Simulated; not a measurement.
# C48H24ClFeN8 at 3 levels of theory: results, times and hardware

C48H24ClFeN8 has 82 atoms, and is taken here with a charge of −1 and with spin multiplicity 5, which need not be its ground state. A run at the PBE0-D4/def2-TZVP level (1962 basis functions) took 75 s, on one NVIDIA H100 GPU and 11 threads of an AMD EPYC 7R13 (Zen 3). Every run below took under five minutes.

Neighbour distances include: Fe–Cl 2.20 Å, Fe–N 2.06 Å, C–N 1.33 to 1.38 Å, C–C 1.38 to 1.46 Å. Single points, computed with an electronic-structure code. Settings: def2-TZVP (1962 functions); unrestricted; no search from other starts; density fitting. Hardware for each run: one NVIDIA H100 GPU and 11 threads of an AMD EPYC 7R13 (Zen 3).

| Method | Energy (hartree) | Wall time | Notes |
| --- | --- | --- | --- |
| PBE-D4 | −4003.66246 | 56 s | started from an earlier run |
| r²SCAN-D4 | −4005.48216 | 1.8 min | started from an earlier run |
| PBE0-D4 | −4003.78809 | 75 s |  |

No ratio to PBE-D4 is drawn for r²SCAN-D4 or PBE0-D4, because of different settings or a start from an earlier run. ⟨S²⟩ of the unrestricted determinant reaches 6.42, against 6.00 for a pure spin state.

The PBE0-D4 run was launched with `dft run in.yaml --threads 11 --pin off --events-out ev --progress --plain --max-ram 174080MiB --backend cuda --devices 0, --max-vram 75GiB`.

Times are wall-clock times, each measured once on a shared host, where other jobs can slow it. The times of the program are those of a development build of December 2026. The results hold for the settings shown, and need not be converged.
